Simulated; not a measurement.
# Timings for C3H6BO: r²SCAN, CCSD(T) and more

C3H6BO (SMILES B1C=CC[OH+]1) has 11 atoms, and is taken here with a charge of +1 and with spin multiplicity 1. A run at the CCSD(T)/def2-SVP level (100 basis functions) took 17 s, on 2 threads of an Intel Xeon at 2.5 GHz (Skylake/Cascade Lake). Every run below took under a minute.

Neighbour distances include: C–O 1.47 Å, B–O 1.45 Å, C–C 1.35 to 1.48 Å, B–C 1.52 Å. Single points, run with an electronic-structure code. Each one ran with 2 threads of an Intel Xeon at 2.5 GHz (Skylake/Cascade Lake).

| Method | Basis | Energy (hartree) | Correlation energy (hartree) | Wall time | Notes |
| --- | --- | --- | --- | --- | --- |
| MP2 | def2-TZVPP (239 functions) | −217.28121 | −0.79507 | 16 s | 5 frozen orbitals |
| CCSD(T) | def2-SVP (100 functions) | −216.95417 | −0.71589 | 17 s | 5 frozen orbitals |

No cost ratio is given, since the runs differ in settings.

Another geometry was used too. Neighbour distances include: C–O 1.45 Å, B–O 1.39 Å, C–C 1.34 to 1.49 Å, B–C 1.53 Å. Single point, run with an electronic-structure code. Settings: def2-SVP (100 functions); no search from other starts. r²SCAN-D4 took 4.8 s on 2 threads of an Intel Xeon at 2.5 GHz (Skylake/Cascade Lake). Result: energy −217.42938 hartree.

The CCSD(T)/def2-SVP run was launched with `dft run input.yaml --threads 2 --pin off --max-ram 4350MiB --events-out events.jsonl --progress --plain --runs-dir runs`.

Times are wall-clock times, each measured once on a shared host, where other jobs can slow it. The times of the program are those of a development build of December 2026. Unless noted, its times include a search for a lower state from other starts. The results hold for the settings shown, and need not be converged.
